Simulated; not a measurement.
# What HF and r²SCAN cost for MoHOCl2F3

MoHOCl2F3 has 8 atoms, and is taken here as neutral and with spin multiplicity 1. A run at the r²SCAN-D4/def2-SVP level (128 basis functions) finished in 3.0 s, on 2 threads of an Arm Neoverse V2. Every run below took under ten seconds.

Neighbour distances include: Mo–Cl 2.26 Å, Mo–F 1.77 Å, Mo–O 1.80 Å, O–F 1.35 Å. Single points, run with an electronic-structure code. Each run used 2 threads of an Arm Neoverse V2.

| Method | Basis | Energy (hartree) | HOMO–LUMO gap (eV) | Wall time | Notes |
| --- | --- | --- | --- | --- | --- |
| r²SCAN-D4 | def2-SVP (128 functions) | −1363.18405 | 2.87 | 3.0 s | no search from other starts; core potential |
| HF | STO-3G (66 functions) | −5213.71242 | – | 0.86 s |  |

No cost ratio is given, since the runs differ in settings.

The r²SCAN-D4/def2-SVP run was launched with `dft run input.yaml --threads 2 --pin off --max-ram 6090MiB --events-out events.jsonl --progress --plain --runs-dir runs`.

Each time is the wall time of a single run on a shared host, where other jobs can slow it. The times of the program are those of a development build of December 2026. Unless noted, its times include a search for a lower state from other starts. The results hold for the settings shown, and need not be converged.
